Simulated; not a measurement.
# How long does CCSD(T) take for C2H5GeN?

C2H5GeN (SMILES NC#[C][GeH3]) has 9 atoms, and is taken here as neutral and with spin multiplicity 1. A run at the CCSD(T)/def2-TZVPP level (211 basis functions) took 2.3 min, on 2 threads of an Arm Neoverse V1. Every run below took under five minutes.

Neighbour distances include: Ge–C 1.88 Å, C–N 1.34 Å, C–C 1.21 Å, Ge–H 1.54 Å. Single points, computed with an electronic-structure code. Each one ran with 2 threads of an Arm Neoverse V1.

| Method | Basis | Energy (hartree) | Correlation energy (hartree) | HOMO–LUMO gap (eV) | Dipole (D) | Wall time | Notes |
| --- | --- | --- | --- | --- | --- | --- | --- |
| LDA | def2-TZVPP (211 functions) | −2206.60524 | – | 4.83 | – | 1.5 s |  |
| revPBE-D4 | def2-TZVPP (211 functions) | −2210.77239 | – | 4.89 | – | 2.5 s |  |
| B97M-V | def2-TZVPP (211 functions) | −2210.56013 | – | 5.45 | – | 11 s |  |
| r²SCAN-D4 | def2-TZVPP (211 functions) | −2210.86516 | – | 5.37 | 2.49 | 6.0 s | also forces |
| HSE06-D4 | def2-TZVPP (211 functions) | −2210.52589 | – | 6.24 | – | 3.9 s |  |
| PBE0-D4 | def2-TZVPP (211 functions) | −2210.53322 | – | 7.02 | – | 3.4 s |  |
| r²SCAN0-D4 | def2-TZVPP (211 functions) | −2210.82867 | – | 7.34 | – | 6.0 s |  |
| B2PLYP | def2-TZVPP (211 functions) | −2210.47256 | – | – | – | 7.0 s | 12 frozen orbitals |
| MP2 | def2-QZVPP (410 functions) | −2209.56537 | −1.06935 | – | – | 27 s | 12 frozen orbitals |
| RPA@PBE | def2-TZVPP (211 functions) | −2209.62450 | −1.23374 | – | – | 6.5 s | 12 frozen orbitals |
| CCSD(T) | def2-TZVPP (211 functions) | −2209.27714 | −0.82891 | – | – | 2.3 min | 12 frozen orbitals |

With matching settings and hardware, B2PLYP/def2-TZVPP took about 4.7 times as long as LDA/def2-TZVPP, RPA@PBE/def2-TZVPP about 4.3 times and CCSD(T)/def2-TZVPP about 94 times. No ratio to LDA/def2-TZVPP is drawn for r²SCAN-D4/def2-TZVPP or MP2/def2-QZVPP, since the runs differ in settings.

The CCSD(T)/def2-TZVPP run was launched with `dft run in.yaml --threads 2 --pin off --events-out ev --progress --plain --max-ram 4352MiB`.

Each time is the wall time of a single run on a host shared with other jobs, which makes it rough. The program was a development build of December 2026, and later builds may differ in speed. Unless noted, its times include a search for a lower state from other starts. Results belong to these settings; their convergence is not shown here.
